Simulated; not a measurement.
The cost of calculations on Li3Si2

Li3Si2 has 5 atoms, and is taken here with a charge of −1 and with spin multiplicity 3, which need not be its ground state. A run at the PBE0-D4/def2-TZVPD level (137 basis functions) finished in 4.4 s, on 4 threads of an Arm Neoverse V1. Every run below took under a minute.

Neighbour distances: Si–Si 2.26 Å, Li–Si 2.44 to 2.53 Å, Li–Li 3.06 Å. Single points, run with an electronic-structure code. Settings: def2-TZVPD (137 functions); unrestricted; no search from other starts. Hardware for each run: 4 threads of an Arm Neoverse V1.

Method     Energy (hartree)  Wall time  Notes
PBE-D4     −601.21434        2.9 s      started from an earlier run
r²SCAN-D4  −601.49712        15 s       started from an earlier run
PBE0-D4    −601.26903        4.4 s

No ratio to PBE-D4 is drawn for r²SCAN-D4 or PBE0-D4, because of different settings or a start from an earlier run. The highest filled level lies above zero in at least one run, where the extra charge is then held only by the finite basis.

The PBE0-D4 run was launched with:
    dft run in.yaml --threads 4 --pin off --events-out ev --progress --plain --max-ram 3916MiB

Each time is the wall time of a single run on a shared host, where other jobs can slow it. The program was a development build of December 2026, and later builds may differ in speed. The results hold for the settings shown, and need not be converged.
